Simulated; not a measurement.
# How long does HSE06 take for Zr7CO16?

The system is a supercell of composition Zr7CO16 with a charge of −1 per cell. A run at the HSE06 level (24 atoms, 1×1×1 shifted k mesh) finished in 44 s, on one NVIDIA H100 GPU and 2 threads of an AMD EPYC 7R13 (Zen 3), building on an earlier run. Every run below took under a minute.

Cell: 24 atoms, edges of 7.357 Å, angles of 121°, 121° and 88.2°, 11.54 Å³ per atom. Single points with forces, run with an electronic-structure code. Settings: a 1×1×1 shifted k mesh; spin-polarised; total moment held. Each one ran with one NVIDIA H100 GPU and 2 threads of an AMD EPYC 7R13 (Zen 3).

| Method | Basis | Gap (eV) | Largest force (eV/Å) | Net moment (μB) | Wall time | Notes |
| --- | --- | --- | --- | --- | --- | --- |
| PBE | PAW, 550 eV | 0.80 | 0.017 | 1.00 | 23 s |  |
| r²SCAN | PAW, 500 eV | 1.20 | 0.489 | 1.00 | 22 s |  |
| HSE06 | PAW, 420 eV | 2.09 | 0.449 | 1.00 | 44 s | started from an earlier run; also populations, field gradients and analysis of states |

No ratio to PBE is drawn for r²SCAN or HSE06, since the runs differ in settings.

Times are wall-clock times, each measured once on a shared host, where other jobs can slow it. Other jobs may have used the GPU too. The times of the program are those of a development build of December 2026. With spin, its times can include a search for a lower state. Gaps lie between the cell's highest filled and lowest empty level on the k mesh. The 1×1×1 mesh is coarse, and a denser one would cost more. The results hold for the settings shown, and need not be converged.
